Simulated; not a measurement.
# AlSiNH4F2 at 3 levels of theory: results, times and hardware

AlSiNH4F2 has 9 atoms, and is taken here as neutral and with spin multiplicity 1. A run at the CCSD(T)/def2-SVP level (98 basis functions) finished in 3.3 s, on 2 threads of an Intel Xeon 6975P-C (Granite Rapids).

Neighbour distances include: Al–Si 2.72 Å, Si–F 1.75 Å, Al–F 1.69 to 2.02 Å, Si–N 1.70 Å. Single points, run with an electronic-structure code. Hardware for each run: 2 threads of an Intel Xeon 6975P-C (Granite Rapids).
- MP2 (def2-TZVPP, 233 functions; 13 frozen orbitals): 2.8 s; energy −787.76459 hartree, correlation energy −0.91441 hartree
- CCSD(T) (def2-SVP, 98 functions; 13 frozen orbitals): 3.3 s; energy −787.08450 hartree, correlation energy −0.74911 hartree

No cost ratio is given, since the runs differ in settings.

Another geometry was used too. Neighbour distances include: Al–Si 2.67 Å, Si–F 1.78 Å, Al–F 1.65 to 1.88 Å, Si–N 1.69 Å. Single point, computed with an electronic-structure code. Settings: def2-SVP (98 functions); no search from other starts. r²SCAN-D4 took 0.92 s on 2 threads of an Intel Xeon 6975P-C (Granite Rapids). Result: energy −788.41762 hartree, HOMO–LUMO gap 4.95 eV.

The CCSD(T)/def2-SVP run was launched with `dft run input.yaml --threads 2 --pin off --max-ram 4350MiB --events-out events.jsonl --progress --plain --runs-dir runs`.

Times are wall-clock times, each measured once on a shared host, where other jobs can slow it. The program was a development build of December 2026, and later builds may differ in speed. Unless noted, its times include a search for a lower state from other starts. Results belong to these settings; their convergence is not shown here.
